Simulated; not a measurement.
# The cost of calculations on Si2H4S2O2

Si2H4S2O2 (SMILES O[SiH]1S[SiH](O)S1) has 10 atoms, and is taken here as neutral and with spin multiplicity 1. A run at the CCSD(T)/def2-TZVPP level (286 basis functions) took 4.9 min, on 4 threads of an Arm Neoverse V1. Every run below took under ten minutes.

Neighbour distances: Si–S 2.14 Å, Si–O 1.63 Å, Si–H 1.47 Å, O–H 0.96 Å. Single points, run with an electronic-structure code. Each one ran with 4 threads of an Arm Neoverse V1.

| Method | Basis | Energy (hartree) | Correlation energy (hartree) | HOMO–LUMO gap (eV) | Dipole (D) | Wall time | Notes |
| --- | --- | --- | --- | --- | --- | --- | --- |
| LDA | def2-TZVPP (286 functions) | −1522.45176 | – | 5.25 | – | 1.9 s |  |
| BLYP-D4 | def2-TZVPP (286 functions) | −1528.56016 | – | 5.28 | – | 3.1 s |  |
| B97M-V | def2-TZVPP (286 functions) | −1528.18462 | – | 5.98 | – | 13 s |  |
| r²SCAN-D4 | def2-TZVPP (286 functions) | −1528.40751 | – | 5.97 | 1.94 | 7.5 s | also forces |
| CAM-B3LYP-D4 | def2-TZVPP (286 functions) | −1528.56983 | – | 9.78 | – | 6.5 s |  |
| HSE06-D4 | def2-TZVPP (286 functions) | −1527.87619 | – | 6.69 | – | 6.0 s |  |
| PBE0-D4 | def2-TZVPP (286 functions) | −1527.91088 | – | 7.46 | – | 5.5 s |  |
| B2PLYP | def2-TZVPP (286 functions) | −1527.98830 | – | – | – | 8.5 s | 22 frozen orbitals |
| MP2 | def2-QZVPP (514 functions) | −1526.53342 | −1.14697 | – | – | 31 s | 22 frozen orbitals |
| RPA@PBE | def2-TZVPP (286 functions) | −1526.95470 | −1.69998 | – | – | 7.5 s | 22 frozen orbitals |
| CCSD(T) | def2-TZVPP (286 functions) | −1526.48554 | −1.14680 | – | – | 4.9 min | 22 frozen orbitals |

On like hardware and at like settings, B2PLYP/def2-TZVPP took about 4.6 times as long as LDA/def2-TZVPP, RPA@PBE/def2-TZVPP about 4.1 times and CCSD(T)/def2-TZVPP about 160 times. No ratio to LDA/def2-TZVPP is drawn for r²SCAN-D4/def2-TZVPP or MP2/def2-QZVPP, since the runs differ in settings.

The CCSD(T)/def2-TZVPP run was launched with `dft run in.yaml --threads 4 --pin off --events-out ev --progress --plain --max-ram 10444MiB`.

Each time is the wall time of a single run on a shared host, where other jobs can slow it. The program was a development build of December 2026, and later builds may differ in speed. Unless noted, its times include a search for a lower state from other starts. The results hold for the settings shown, and need not be converged.
